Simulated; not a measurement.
# The cost of calculations on Cd16ZnSi15P32

The system is a supercell of composition Cd16ZnSi15P32 with a charge of −1 per cell. A run at the HSE06 level (64 atoms, 1×1×1 shifted k mesh) took 67 s, on one NVIDIA GB300 GPU and 8 threads of an Arm Neoverse V2. Every run below took under five minutes.

Cell: 64 atoms, edges of 11.289, 11.289 and 10.501 Å, angles of 90°, 20.91 Å³ per atom. Single point with forces, populations and analysis of states, run with an electronic-structure code. Settings: plane waves to 420 eV with PAW; a 1×1×1 shifted k mesh; spin-polarised; symmetry off. HSE06 took 67 s on one NVIDIA GB300 GPU and 8 threads of an Arm Neoverse V2. Result: largest force 0.337 eV/Å.

At one k point in this cell, the results of HSE06 may be off.

Starting cell: 64 atoms, edges of 11.289, 11.289 and 10.501 Å, angles of 90°, 20.91 Å³ per atom. Its atoms' positions may differ from those above. Relaxation of the atoms, computed with an electronic-structure code. Further output: populations. Settings: plane waves to 420 eV with PAW; a 1×1×1 shifted k mesh; spin-polarised; symmetry off. PBEsol took 11 s on one NVIDIA GB300 GPU and 8 threads of an Arm Neoverse V2. Result: gap 0.11 eV, net moment 0.99 μB.

The HSE06 run was launched with `dft run in.yaml --threads 8 --pin off --max-ram 118750MiB --runs-dir r --events-out ev --progress --plain --backend cuda --devices 0,`.

Each time is the wall time of a single run on a host shared with other jobs, which makes it rough. Other jobs may have used the GPU too. The times of the program are those of a development build of December 2026. With spin, its times can include a search for a lower state. Gaps lie between the cell's highest filled and lowest empty level on the k mesh. The results hold for the settings shown, and need not be converged.
